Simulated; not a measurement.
# C3H11N3 at 2 levels of theory: results, times and hardware

C3H11N3 (SMILES CC(N)NCN) has 17 atoms, and is taken here as neutral and with spin multiplicity 1. A geometry optimisation at the B3LYP-D4/cc-pVDZ level (139 basis functions) needed 37 s, on 2 threads of an AMD EPYC 7B13 (Zen 3).

Neighbour distances at the start: C–N 1.42 to 1.48 Å, C–C 1.48 Å, N–H 0.91 to 1.02 Å, C–H 1.05 to 1.14 Å. Geometry optimisations, run with an electronic-structure code.

| Method | Basis | Energy (hartree) | Dipole (D) | Wall time | Hardware | Notes |
| --- | --- | --- | --- | --- | --- | --- |
| LDA | STO-3G (41 functions) | −279.03430 | 2.69 | 24 s | 1 thread, Arm Neoverse V2 | unrestricted |
| B3LYP-D4 | cc-pVDZ (139 functions) | −285.20898 | 1.75 | 37 s | 2 threads, AMD EPYC 7B13 (Zen 3) |  |

No cost ratio is given, since the runs differ in hardware and settings.

The B3LYP-D4/cc-pVDZ run was launched with `dft run input.yaml --threads 2 --pin off --max-ram 3072MiB --backend cpu --events-out ev --progress --plain --runs-dir out`.

Times are wall-clock times, each measured once on a host shared with other jobs, which makes it rough. The times of the program are those of a development build of December 2026. Unless noted, its times include a search for a lower state from other starts. The results hold for the settings shown, and need not be converged.
